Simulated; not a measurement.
# The cost of calculations on CH5Sn

CH5Sn (SMILES [CH3][SnH2+]) has 7 atoms, and is taken here with a charge of +1 and with spin multiplicity 1. A run at the CCSD(T)/def2-TZVPP level (151 basis functions) needed 21 s, on 2 threads of an Arm Neoverse V2. Every run below took under a minute.

Neighbour distances: Sn–C 2.10 Å, Sn–H 1.69 Å, C–H 1.09 to 1.10 Å. Single points, computed with an electronic-structure code. Settings: def2-TZVPP (151 functions); core potential. Each one ran with 2 threads of an Arm Neoverse V2.

| Method | Energy (hartree) | Correlation energy (hartree) | HOMO–LUMO gap (eV) | Wall time | Notes |
| --- | --- | --- | --- | --- | --- |
| PBE-D4 | −255.05167 | – | – | 1.1 s |  |
| r²SCAN-D4 | −255.16758 | – | – | 2.8 s |  |
| B3LYP-D4 | −255.20118 | – | – | 1.5 s |  |
| PBE0-D4 | −255.07157 | – | 6.11 | 1.5 s |  |
| ωB97M-V | −255.03173 | – | – | 6.0 s |  |
| CCSD(T) | −254.38316 | −0.52216 | – | 21 s | 5 frozen orbitals |

At the same numerical settings on the same kind of machine, r²SCAN-D4 took about 2.4 times as long as PBE-D4, ωB97M-V about 5.2 times and CCSD(T) about 18 times.

The CCSD(T) run was launched with `dft run in.yaml --threads 2 --pin off --events-out ev --progress --plain --max-ram 4352MiB`.

Times are wall-clock times, each measured once on a host shared with other jobs, which makes it rough. The program was a development build of December 2026, and later builds may differ in speed. Unless noted, its times include a search for a lower state from other starts. The results hold for the settings shown, and need not be converged.
